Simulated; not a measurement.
# MgGeSiH4: results and run times by method

MgGeSiH4 has 7 atoms, and is taken here as neutral and with spin multiplicity 1. A run at the r²SCAN-D4/def2-SVP level (88 basis functions) took 2.6 s, on 1 thread of an Arm Neoverse V2. Every run below took under ten seconds.

Neighbour distances include: Mg–Ge 2.51 Å, Mg–Si 2.53 Å, Ge–H 1.60 to 1.62 Å, Si–H 1.51 Å. Single points, run with an electronic-structure code. Each one ran with 1 thread of an Arm Neoverse V2.
- r²SCAN-D4 (def2-SVP, 88 functions; no search from other starts): 2.6 s; energy −2568.36810 hartree
- HF (STO-3G, 40 functions): 0.24 s; energy −2536.60843 hartree

No cost ratio is given, since the runs differ in settings.

The r²SCAN-D4/def2-SVP run was launched with `dft run input.yaml --threads 1 --pin off --max-ram 2610MiB --events-out events.jsonl --progress --plain --runs-dir runs`.

Each time is the wall time of a single run on a shared host, where other jobs can slow it. The program was a development build of December 2026, and later builds may differ in speed. Unless noted, its times include a search for a lower state from other starts. Results belong to these settings; their convergence is not shown here.
